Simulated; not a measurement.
# Timings for CH7ClSi3: HF and r²SCAN

CH7ClSi3 (SMILES [SiH2]=C[SiH2][SiH2]Cl) has 12 atoms, and is taken here as neutral and with spin multiplicity 1. A run at the r²SCAN-D4/def2-SVP level (121 basis functions) needed 4.5 s, on 2 threads of an Intel Xeon at 2.5 GHz (Skylake/Cascade Lake).

Neighbour distances include: Si–Cl 2.05 Å, Si–Si 2.31 Å, Si–C 1.77 to 1.87 Å, Si–H 1.45 to 1.48 Å. Single points, run with an electronic-structure code. Hardware for each run: 2 threads of an Intel Xeon at 2.5 GHz (Skylake/Cascade Lake).

| Method | Basis | Energy (hartree) | Wall time | Notes |
| --- | --- | --- | --- | --- |
| r²SCAN-D4 | def2-SVP (121 functions) | −1370.40160 | 4.5 s | no search from other starts |
| HF | STO-3G (48 functions) | −1352.84727 | 0.91 s |  |

No cost ratio is given, since the runs differ in settings.

The r²SCAN-D4/def2-SVP run was launched with `dft run input.yaml --threads 2 --pin off --max-ram 4350MiB --events-out events.jsonl --progress --plain --runs-dir runs`.

Each time is the wall time of a single run on a shared host, where other jobs can slow it. The times of the program are those of a development build of December 2026. Unless noted, its times include a search for a lower state from other starts. Results belong to these settings; their convergence is not shown here.
